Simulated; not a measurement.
# KSiH4: results and run times by method

KSiH4 (SMILES [K+].[SiH4]) has 6 atoms, and is taken here with a charge of +1 and with spin multiplicity 1. A run at the CCSD(T)/def2-TZVPPD level (152 basis functions) needed 9.0 s, on 2 threads of an Arm Neoverse V2. Every run below took under ten seconds.

Neighbour distances: Si–H 1.48 to 1.50 Å. No bond of normal length joins K and SiH4, which come within 3.25 Å. Single points, computed with an electronic-structure code. Hardware for each run: 2 threads of an Arm Neoverse V2.

| Method | Basis | Energy (hartree) | Correlation energy (hartree) | HOMO–LUMO gap (eV) | Wall time | Notes |
| --- | --- | --- | --- | --- | --- | --- |
| BLYP-D4 | def2-TZVPPD (152 functions) | −891.63653 | – | – | 1.8 s |  |
| PBE-D4 | def2-TZVPPD (152 functions) | −891.26182 | – | – | 1.5 s |  |
| B97M-V | def2-TZVPPD (152 functions) | −891.41521 | – | – | 6.5 s |  |
| r²SCAN-D4 | def2-TZVPPD (152 functions) | −891.57681 | – | – | 2.8 s |  |
| HF | STO-3G (26 functions) | −880.92578 | – | – | 0.10 s |  |
| B3LYP-D4 | def2-TZVPPD (152 functions) | −891.69187 | – | – | 2.6 s |  |
| HSE06-D4 | def2-TZVPPD (152 functions) | −891.33030 | – | – | 2.0 s |  |
| PBE0-D4 | def2-TZVPPD (152 functions) | −891.34608 | – | 8.22 | 1.9 s |  |
| B2PLYP | def2-TZVPPD (152 functions) | −891.36767 | – | – | 2.9 s | 10 frozen orbitals |
| MP2 | def2-QZVPPD (278 functions) | −890.64385 | −0.35328 | – | 5.5 s | 10 frozen orbitals |
| CCSD(T) | def2-TZVPPD (152 functions) | −890.61330 | −0.34333 | – | 9.0 s | 10 frozen orbitals |

With matching settings and hardware, PBE0-D4/def2-TZVPPD took about 1.3 times as long as PBE-D4/def2-TZVPPD, B2PLYP/def2-TZVPPD about 1.9 times and CCSD(T)/def2-TZVPPD about 6.0 times. No ratio to PBE-D4/def2-TZVPPD is drawn for MP2/def2-QZVPPD, since the runs differ in settings.

The CCSD(T)/def2-TZVPPD run was launched with `dft run in.yaml --threads 2 --pin off --events-out ev --progress --plain --max-ram 5222MiB`.

Times are wall-clock times, each measured once on a shared host, where other jobs can slow it. The times of the program are those of a development build of December 2026. Unless noted, its times include a search for a lower state from other starts. Results belong to these settings; their convergence is not shown here.
